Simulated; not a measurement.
# KH2: results and run times by method

KH2 has 3 atoms, and is taken here with a charge of +1 and with spin multiplicity 1. A run at the CCSD(T)/def2-TZVPPD level (70 basis functions) took 0.51 s, on 2 threads of an Arm Neoverse V2. Every run below took under ten seconds.

Neighbour distances: K–H 2.76 to 2.77 Å, H–H 0.75 Å. Single points, run with an electronic-structure code. Settings: def2-TZVPPD (70 functions). Hardware for each run: 2 threads of an Arm Neoverse V2.
- PBE-D4: 0.55 s; energy −600.69742 hartree
- r²SCAN-D4: 1.1 s; energy −600.88839 hartree
- B3LYP-D4: 0.60 s; energy −600.94341 hartree
- PBE0-D4: 0.51 s; energy −600.75004 hartree, HOMO–LUMO gap 11.93 eV
- ωB97M-V: 2.3 s; energy −600.88853 hartree
- CCSD(T) (5 frozen orbitals): 0.51 s; energy −600.34521 hartree, correlation energy −0.20469 hartree

No ratio to PBE-D4 is drawn for the higher levels, because of a very short run.

The CCSD(T) run was launched with `dft run in.yaml --threads 2 --pin off --events-out ev --progress --plain --max-ram 5222MiB`.

Each time is the wall time of a single run on a shared host, where other jobs can slow it. The program was a development build of December 2026, and later builds may differ in speed. Unless noted, its times include a search for a lower state from other starts. Results belong to these settings; their convergence is not shown here.
